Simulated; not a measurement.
# CH9N3Si at 8 levels of theory: results, times and hardware

CH9N3Si (SMILES CN[SiH](N)N) has 14 atoms, and is taken here as neutral and with spin multiplicity 1. A run at the CCSD(T)/def2-TZVPP level (292 basis functions) needed 4.9 min, on 4 threads of an Arm Neoverse V1. Every run below took under ten minutes.

Neighbour distances include: Si–N 1.71 to 1.72 Å, C–N 1.44 Å, Si–H 1.49 Å, N–H 1.01 Å. Single points, run with an electronic-structure code. Each one ran with 4 threads of an Arm Neoverse V1.

| Method | Basis | Energy (hartree) | Correlation energy (hartree) | HOMO–LUMO gap (eV) | Dipole (D) | Wall time | Notes |
| --- | --- | --- | --- | --- | --- | --- | --- |
| PBE-D4 | def2-TZVPP (292 functions) | −497.05677 | – | 5.44 | 1.38 | 3.0 s | also forces |
| r²SCAN-D4 | def2-TZVPP (292 functions) | −497.32087 | – | 6.44 | 1.40 | 5.5 s | also forces |
| B3LYP-D4 | def2-TZVPP (292 functions) | −497.50936 | – | 7.05 | 1.36 | 5.5 s | also forces |
| PBE0-D4 | def2-TZVPP (292 functions) | −497.10626 | – | 7.61 | – | 3.5 s |  |
| ωB97X-V | def2-TZVPP (292 functions) | −497.35425 | – | 11.88 | – | 9.0 s |  |
| B2PLYP | def2-TZVPP (292 functions) | −497.17382 | – | – | – | 6.5 s | 9 frozen orbitals |
| MP2 | def2-QZVPP (568 functions) | −496.61780 | −1.01193 | – | – | 32 s | 9 frozen orbitals |
| CCSD(T) | def2-TZVPP (292 functions) | −496.61194 | −1.02625 | – | – | 4.9 min | 9 frozen orbitals |

At the same numerical settings on the same kind of machine, r²SCAN-D4/def2-TZVPP took about 1.8 times as long as PBE-D4/def2-TZVPP, and B3LYP-D4/def2-TZVPP about 1.8 times. No ratio to PBE-D4/def2-TZVPP is drawn for the other higher levels, since the runs differ in settings.

The CCSD(T)/def2-TZVPP run was launched with `dft run in.yaml --threads 4 --pin off --events-out ev --progress --plain --max-ram 10444MiB`.

Times are wall-clock times, each measured once on a host shared with other jobs, which makes it rough. The times of the program are those of a development build of December 2026. Unless noted, its times include a search for a lower state from other starts. Results belong to these settings; their convergence is not shown here.
